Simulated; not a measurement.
Timings for AgBiS2: PBE, HSE06 and more

The system is a crystal of composition AgBiS2. A run at the HSE06 level (4 atoms, 4×4×4 k mesh) needed 3.0 min, on 2 threads of an Arm Neoverse N1. Every run below took under five minutes.

Cell: 4 atoms, space group P4/mmm, edges of 4.000, 4.000 and 5.561 Å, angles of 90°, 22.25 Å³ per atom. Single points with forces, stress and bands on a path, computed with an electronic-structure code. Settings: no spin polarisation. Hardware for each run: 2 threads of an Arm Neoverse N1.

Method  Basis        k mesh  Gap (eV)  Pressure (GPa)  Wall time
PBE     PAW, 420 eV  6×6×6   none      1.1             10 s
r²SCAN  PAW, 500 eV  6×6×6   none      −0.1            17 s
HSE06   PAW, 420 eV  4×4×4   0.10      −0.2            3.0 min

No ratio to PBE is drawn for r²SCAN or HSE06, since the runs differ in settings.

The starting cell is the same as above. Relaxation of cell and atoms, run with an electronic-structure code. Settings: plane waves to 420 eV with PAW; a 4×4×4 k mesh; no spin polarisation. HSE06 took 3.8 min on 2 threads of an Arm Neoverse N1. Result: relaxed volume 22.19 Å³/atom, gap 0.10 eV.

Starting cell: 4 atoms, space group P4/mmm, edges of 4.024, 4.024 and 5.591 Å, angles of 90°, 22.63 Å³ per atom. Relaxations of cell and atoms, computed with an electronic-structure code. Settings: a 6×6×4 k mesh; no spin polarisation. Hardware for each run: 2 threads of an Arm Neoverse N1.

Method  Basis        Relaxed volume (Å³/atom)  Gap (eV)  Wall time
PBEsol  PAW, 420 eV  21.40                     none      23 s
r²SCAN  PAW, 500 eV  22.25                     none      40 s

No cost ratio is given, since the runs differ in settings.

The HSE06 (single point) run was launched with:
    dft run input.yaml --threads 2 --pin off --max-ram 2211MiB --backend cpu --events-out ev --progress --plain --runs-dir out

Each time is the wall time of a single run on a host shared with other jobs, which makes it rough. The program was a development build of December 2026, and later builds may differ in speed. Gaps are read on the k mesh, which can miss the band edges. The results hold for the settings shown, and need not be converged.
